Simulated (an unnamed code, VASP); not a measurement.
# How long does HSE06 take for GaAl3As4?

The system is a crystal of composition GaAl3As4. A run at the HSE06 level (8 atoms, 4×4×4 k mesh) needed 3.6 min in the unnamed code, on 4 threads of an Arm Neoverse V1.

Cell: 8 atoms, space group I-42m, edges of 6.952 Å, angles of 131.8°, 131.8° and 70.5°, 22.86 Å³ per atom. Single points with forces, stress and bands on a path, run with the unnamed code. Settings: no spin polarisation. Hardware for each run: 4 threads of an Arm Neoverse V1.

| Method | Basis | k mesh | Gap (eV) | Pressure (GPa) | Largest force (eV/Å) | Wall time | Notes |
| --- | --- | --- | --- | --- | --- | --- | --- |
| PBE | PAW, 420 eV | 6×6×6 | 1.47 | 2.1 | 0.050 | 17 s |  |
| r²SCAN | PAW, 500 eV | 6×6×6 | 1.81 | 0.0 | 0.001 | 18 s |  |
| HSE06 | PAW, 420 eV | 4×4×4 | 2.09 | 0.3 | 0.018 | 3.6 min | also fields on a grid |
| PBE0 | PAW, 420 eV | 4×4×4 | 2.74 | 0.1 | 0.011 | 3.6 min |  |

No ratio to PBE is drawn for r²SCAN, HSE06 or PBE0, since the runs differ in settings.

The cell is the same as above. Single points with forces and stress, computed with VASP 6.6.1. Settings: no spin polarisation.

| Method | Basis | k mesh | Gap (eV) | Pressure (GPa) | Largest force (eV/Å) | Hardware | Notes |
| --- | --- | --- | --- | --- | --- | --- | --- |
| PBE | PAW (Al, As, Ga_d), 520 eV | 6×6×6 | 1.46 | 2.3 | 0.053 | 1 MPI rank, Intel Xeon Platinum 8375C (Ice Lake) |  |
| r²SCAN | PAW (Al, As, Ga_d), 550 eV | 6×6×6 | 1.81 | 0.0 | 0.015 | 1 MPI rank, AMD EPYC (Zen 5) | also fields on a grid |
| HSE06 | PAW (Al, As, Ga_d), 520 eV | 4×4×4 | 2.10 | 0.1 | 0.024 | 1 MPI rank, Intel Xeon (Emerald Rapids) | PRECFOCK = Fast; also fields on a grid |

Starting cell: 8 atoms, space group I-42m, edges of 7.021 Å, angles of 131.8°, 131.8° and 70.5°, 23.55 Å³ per atom. Relaxation of cell and atoms, run with the unnamed code. Settings: plane waves to 500 eV with PAW; a 6×6×6 k mesh; no spin polarisation. r²SCAN took 49 s on 4 threads of an Arm Neoverse V1. Result: relaxed volume 22.86 Å³/atom, gap 1.81 eV.

The HSE06 (unnamed code) run was launched with `dft run input.yaml --threads 4 --pin off --max-ram 6451MiB --backend cpu --events-out ev --progress --plain --runs-dir out`.

Times are wall-clock times, each measured once on a shared host, where other jobs can slow it. The times of the unnamed code are those of a development build of December 2026. Gaps are read on the k mesh, which can miss the band edges. The results hold for the settings shown, and need not be converged.
